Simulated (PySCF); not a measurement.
# C6H4O: results and run times by method

C6H4O (SMILES C#Cc1ccco1) has 11 atoms, and is taken here as neutral and with spin multiplicity 1. An NMR calculation at the PBE0/pcSseg-1 level (139 basis functions) took 11 s in PySCF, on 1 thread of an Arm Neoverse V1.

Neighbour distances: C–O 1.34 to 1.36 Å, C–C 1.21 to 1.42 Å, C–H 1.07 to 1.09 Å. TDDFT calculation with polarisability, computed with PySCF 2.14.0 (with in-house routines). Settings: def2-SVPD (175 functions); density fitting; continuum solvent, dichloromethane. CAM-B3LYP (6 singlets) took 21 s on 1 thread of an Arm Neoverse V1. Result: lowest singlet excitation 5.06 eV, HOMO–LUMO gap 7.91 eV.

The geometry is the same as above. NMR calculation, computed with PySCF 2.14.0 (with in-house routines). Settings: pcSseg-1 (139 functions); density fitting; continuum solvent, dichloromethane. PBE0 took 11 s on 1 thread of an Arm Neoverse V1. Result: mean C shielding 67.4 ppm, mean H shielding 24.85 ppm, HOMO–LUMO gap 5.70 eV.

Each time is the wall time of a single run on a shared host, where other jobs can slow it. The results hold for the settings shown, and need not be converged.
